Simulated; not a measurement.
# How long does MP2 take for CHBCl2F2?

CHBCl2F2 (SMILES FB(F)C(Cl)Cl) has 7 atoms, and is taken here as neutral and with spin multiplicity 1. A run at the MP2/def2-TZVPP level (222 basis functions) took 6.3 s, on 1 thread of an Intel Xeon 6975P-C (Granite Rapids). Every run below took under a minute.

Neighbour distances: C–Cl 1.77 to 1.79 Å, B–F 1.31 to 1.32 Å, B–C 1.58 Å, C–H 1.09 Å. Single points, run with an electronic-structure code. Hardware for each run: 1 thread of an Intel Xeon 6975P-C (Granite Rapids).

| Method | Basis | Energy (hartree) | Correlation energy (hartree) | HOMO–LUMO gap (eV) | Dipole (D) | Wall time | Notes |
| --- | --- | --- | --- | --- | --- | --- | --- |
| PBE0 | def2-TZVPD (255 functions) | −1183.33756 | – | 7.57 | 1.21 | 11 s | also forces |
| MP2 | def2-TZVPP (222 functions) | −1182.40352 | −1.12869 | – | – | 6.3 s | 14 frozen orbitals |
| CCSD(T) | def2-SVP (97 functions) | −1181.53708 | −0.90448 | – | – | 8.1 s | 14 frozen orbitals |

No ratio to PBE0/def2-TZVPD is drawn for MP2/def2-TZVPP or CCSD(T)/def2-SVP, since the runs differ in settings.

Another geometry was used too. Neighbour distances: C–Cl 1.78 to 1.80 Å, B–F 1.30 to 1.31 Å, B–C 1.60 Å, C–H 1.09 Å. Single point, run with an electronic-structure code. Settings: def2-SVP (97 functions); no search from other starts. r²SCAN-D4 took 1.3 s on 1 thread of an Intel Xeon 6975P-C (Granite Rapids). Result: energy −1183.09328 hartree, HOMO–LUMO gap 5.84 eV.

The MP2/def2-TZVPP run was launched with `dft run input.yaml --threads 1 --pin off --max-ram 2610MiB --events-out events.jsonl --progress --plain --runs-dir runs`.

Times are wall-clock times, each measured once on a host shared with other jobs, which makes it rough. The program was a development build of December 2026, and later builds may differ in speed. Unless noted, its times include a search for a lower state from other starts. Results belong to these settings; their convergence is not shown here.
